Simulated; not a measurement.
# Ti23WO48: results and run times by method

The system is a supercell of composition Ti23WO48 with a charge of +2 per cell. A run at the HSE06 level (72 atoms, 1×1×1 shifted k mesh) needed 16 s, on one NVIDIA GB200 GPU and 8 threads of an Arm Neoverse V2.

Cell: 72 atoms, edges of 9.183, 9.183 and 8.817 Å, angles of 90°, 10.33 Å³ per atom. Single points with forces, populations and analysis of states, computed with an electronic-structure code. Settings: a 1×1×1 shifted k mesh; no spin polarisation; symmetry off.

| Method | Basis | Gap (eV) | Largest force (eV/Å) | Wall time | Hardware |
| --- | --- | --- | --- | --- | --- |
| PBE | PAW, 420 eV | 2.08 | 0.139 | 3.2 s | 1 × NVIDIA H100 + 4 threads, AMD EPYC 7R13 (Zen 3) |
| r²SCAN | PAW, 500 eV | 2.40 | 0.150 | 5.7 s | 1 × NVIDIA H100 + 4 threads, AMD EPYC 7R13 (Zen 3) |
| HSE06 | PAW, 420 eV | 3.51 | 0.443 | 16 s | 1 × NVIDIA GB200 + 8 threads, Arm Neoverse V2 |

No ratio to PBE is drawn for r²SCAN or HSE06, since the runs differ in hardware or settings. From PBE to HSE06 the gap goes from 2.08 to 3.51 eV.

The HSE06 run was launched with `dft run in.yaml --threads 8 --pin off --max-ram 118750MiB --runs-dir r --events-out ev --progress --plain --backend cuda --devices 0, --max-vram 170GiB`.

Times are wall-clock times, each measured once on a shared host, where other jobs can slow it. Other jobs may have used the GPU too. The times of the program are those of a development build of December 2026. Gaps lie between the cell's highest filled and lowest empty level on the k mesh. The 1×1×1 mesh is coarse, and a denser one would cost more. The results hold for the settings shown, and need not be converged.
